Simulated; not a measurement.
# How long does r²SCAN take for C2H12Si3?

C2H12Si3 (SMILES CC([SiH3])[SiH2][SiH3]) has 17 atoms, and is taken here as neutral and with spin multiplicity 1. A run at the r²SCAN-D4/def2-SVP level (142 basis functions) finished in 2.1 s, on 2 threads of an Intel Xeon Platinum 8488C (Sapphire Rapids).

Neighbour distances include: Si–Si 2.31 Å, Si–C 1.90 to 1.91 Å, C–C 1.53 Å, Si–H 1.46 to 1.47 Å. Single points, run with an electronic-structure code. Hardware for each run: 2 threads of an Intel Xeon Platinum 8488C (Sapphire Rapids).

| Method | Basis | Energy (hartree) | Wall time | Notes |
| --- | --- | --- | --- | --- |
| r²SCAN-D4 | def2-SVP (142 functions) | −951.42936 | 2.1 s | no search from other starts |
| HF | STO-3G (49 functions) | −938.64602 | 0.30 s |  |

No ratio is drawn from the two times, since the runs differ in settings.

The r²SCAN-D4/def2-SVP run was launched with `dft run input.yaml --threads 2 --pin off --max-ram 4350MiB --events-out events.jsonl --progress --plain --runs-dir runs`.

Each time is the wall time of a single run on a host shared with other jobs, which makes it rough. The program was a development build of December 2026, and later builds may differ in speed. Unless noted, its times include a search for a lower state from other starts. The results hold for the settings shown, and need not be converged.
